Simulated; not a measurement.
# CHBClLi: results and run times by method

CHBClLi has 5 atoms, and is taken here as neutral and with spin multiplicity 1. A run at the r²SCAN-D4/def2-SVP level (60 basis functions) finished in 2.6 s, on 1 thread of an Intel Xeon at 2.5 GHz (Skylake/Cascade Lake). Every run below took under ten seconds.

Neighbour distances include: B–Cl 1.72 Å, Li–Cl 2.69 Å, B–C 1.35 Å, Li–C 1.99 Å. Single points, computed with an electronic-structure code. Hardware for each run: 1 thread of an Intel Xeon at 2.5 GHz (Skylake/Cascade Lake).
- r²SCAN-D4 (def2-SVP, 60 functions; no search from other starts): 2.6 s; energy −530.98699 hartree
- HF (STO-3G, 25 functions): 0.31 s; energy −524.21799 hartree

No cost ratio is given, since the runs differ in settings.

The r²SCAN-D4/def2-SVP run was launched with `dft run input.yaml --threads 1 --pin off --max-ram 2610MiB --events-out events.jsonl --progress --plain --runs-dir runs`.

Times are wall-clock times, each measured once on a host shared with other jobs, which makes it rough. The times of the program are those of a development build of December 2026. Unless noted, its times include a search for a lower state from other starts. The results hold for the settings shown, and need not be converged.
